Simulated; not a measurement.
# Timings for CH3ClSn: HF and r²SCAN

CH3ClSn (SMILES Cl[CH2][SnH]) has 6 atoms, and is taken here as neutral and with spin multiplicity 1. A run at the r²SCAN-D4/def2-SVP level (73 basis functions) needed 1.7 s, on 2 threads of an Intel Xeon at 2.5 GHz (Skylake/Cascade Lake).

Neighbour distances: Sn–C 2.29 Å, C–Cl 1.78 Å, Sn–H 1.80 Å, C–H 1.09 Å. Single points, run with an electronic-structure code. Each one ran with 2 threads of an Intel Xeon at 2.5 GHz (Skylake/Cascade Lake).

| Method | Basis | Energy (hartree) | Wall time | Notes |
| --- | --- | --- | --- | --- |
| r²SCAN-D4 | def2-SVP (73 functions) | −714.20982 | 1.7 s | no search from other starts; core potential |
| HF | STO-3G (44 functions) | −6456.97189 | 0.70 s |  |

No cost ratio is given, since the runs differ in settings.

The r²SCAN-D4/def2-SVP run was launched with `dft run input.yaml --threads 2 --pin off --max-ram 4350MiB --events-out events.jsonl --progress --plain --runs-dir runs`.

Each time is the wall time of a single run on a host shared with other jobs, which makes it rough. The program was a development build of December 2026, and later builds may differ in speed. Unless noted, its times include a search for a lower state from other starts. Results belong to these settings; their convergence is not shown here.
